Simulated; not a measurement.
# Cu5H5: results and run times by method

Cu5H5 has 10 atoms, and is taken here with a charge of −1 and with spin multiplicity 2. A run at the PBE0-D4/def2-SVP level (180 basis functions) took 14 s, on 4 threads of an Arm Neoverse V2. Every run below took under a minute.

Neighbour distances: Cu–Cu 2.37 to 2.38 Å, Cu–H 1.61 to 1.62 Å. Single points, run with an electronic-structure code. Settings: def2-SVP (180 functions); unrestricted; no search from other starts. Each one ran with 4 threads of an Arm Neoverse V2.
- PBE-D4 (started from an earlier run): 7.5 s; energy −8203.32166 hartree
- r²SCAN-D4 (started from an earlier run): 20 s; energy −8204.50958 hartree
- PBE0-D4: 14 s; energy −8203.32652 hartree

No ratio to PBE-D4 is drawn for r²SCAN-D4 or PBE0-D4, because of different settings or a start from an earlier run. The highest filled level lies above zero in at least one run, where the extra charge is then held only by the finite basis.

The PBE0-D4 run was launched with `dft run in.yaml --threads 4 --pin off --events-out ev --progress --plain --max-ram 4787MiB`.

Times are wall-clock times, each measured once on a shared host, where other jobs can slow it. The program was a development build of December 2026, and later builds may differ in speed. The results hold for the settings shown, and need not be converged.
